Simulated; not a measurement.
# What PBE and PBE0 cost for C4HF7O2

C4HF7O2 (SMILES O=C(O)C(F)(F)C(F)(F)C(F)(F)F) has 14 atoms, and is taken here as neutral and with spin multiplicity 1. A geometry optimisation at the PBE0-D4/def2-TZVP level (409 basis functions) took 5.7 min, on 4 threads of an Intel Xeon 6975P-C (Granite Rapids).

Neighbour distances at the start: C–F 1.34 to 1.36 Å, C–O 1.21 to 1.34 Å, C–C 1.56 Å, O–H 0.98 Å. Geometry optimisations, computed with an electronic-structure code. Each run used 4 threads of an Intel Xeon 6975P-C (Granite Rapids).
- PBE-D4 (def2-SVP, 187 functions): 43 s; energy −1000.66541 hartree, dipole 2.12 D
- HF (6-31G*, 197 functions): 99 s; energy −997.85862 hartree, dipole 2.19 D
- PBE0-D4 (def2-TZVP, 409 functions): 5.7 min; energy −1001.84358 hartree, dipole 2.22 D

No ratio to PBE-D4/def2-SVP is drawn for PBE0-D4/def2-TZVP, since the runs differ in settings.

The PBE0-D4/def2-TZVP run was launched with `dft run input.yaml --threads 4 --pin off --max-ram 10240MiB --backend cpu --events-out ev --progress --plain --runs-dir out`.

Times are wall-clock times, each measured once on a host shared with other jobs, which makes it rough. The times of the program are those of a development build of December 2026. Unless noted, its times include a search for a lower state from other starts. The results hold for the settings shown, and need not be converged.
